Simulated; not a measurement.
# What PBE and r²SCAN cost for TiGa2O3

The system is a crystal of composition TiGa2O3. A run at the r²SCAN level (6 atoms, 12×12×4 k mesh) needed 1.7 min, on 1 thread of an AMD EPYC 7571.

Cell: 6 atoms, space group P-3m1, edges of 2.984, 2.984 and 12.549 Å, angles of 90°, 90° and 120°, 16.13 Å³ per atom. Single points with forces and stress, computed with an electronic-structure code. Settings: no spin polarisation.

| Method | Basis | k mesh | Gap (eV) | Pressure (GPa) | Largest force (eV/Å) | Wall time | Hardware |
| --- | --- | --- | --- | --- | --- | --- | --- |
| PBE | PAW, 420 eV | 12×12×2 | none | 0.0 | 0.017 | 5.1 s | 4 threads, AMD EPYC 7571 |
| r²SCAN | PAW, 500 eV | 12×12×4 | none | −3.5 | 0.346 | 1.7 min | 1 thread, AMD EPYC 7571 |

No cost ratio is given, since the runs differ in hardware and settings.

The r²SCAN run was launched with `dft run input.yaml --threads 1 --pin off --max-ram 2560MiB --backend cpu --events-out ev --progress --plain --runs-dir out`.

Times are wall-clock times, each measured once on a host shared with other jobs, which makes it rough. The program was a development build of December 2026, and later builds may differ in speed. The results hold for the settings shown, and need not be converged.
